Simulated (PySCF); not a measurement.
# Timings for C7H8O: LDA, PBE0 and more

C7H8O (SMILES C=C(C)C1=CC(=O)C1) has 16 atoms, and is taken here as neutral and with spin multiplicity 1. An NMR calculation at the PBE0/pcSseg-1 level (176 basis functions) took 72 s in PySCF, on 1 thread of an Intel Xeon at 2.5 GHz. Every run below took under five minutes.

Neighbour distances: C–O 1.20 Å, C–C 1.34 to 1.55 Å, C–H 1.07 to 1.09 Å. NMR calculations, computed with PySCF 2.14.0 (with in-house routines). Settings: density fitting.

| Method | Basis | Mean C shielding (ppm) | Mean H shielding (ppm) | HOMO–LUMO gap (eV) | Wall time | Hardware | Notes |
| --- | --- | --- | --- | --- | --- | --- | --- |
| LDA | pcSseg-1 (176 functions) | 57.3 | 27.37 | 2.57 | 32 s | 1 thread, Arm Neoverse V1 | also field gradients and a triplet excitation |
| PW91 | def2-SVP (152 functions) | 77.6 | 28.08 | 2.58 | 33 s | 1 thread, Arm Neoverse V1 | also fields on a grid |
| PBE0 | pcSseg-1 (176 functions) | 64.4 | 27.84 | 5.09 | 72 s | 1 thread, Intel Xeon at 2.5 GHz | also fields on a grid |

No ratio to LDA/pcSseg-1 is drawn for PBE0/pcSseg-1, since the runs differ in hardware and settings.

Each time is the wall time of a single run on a host shared with other jobs, which makes it rough. The results hold for the settings shown, and need not be converged.
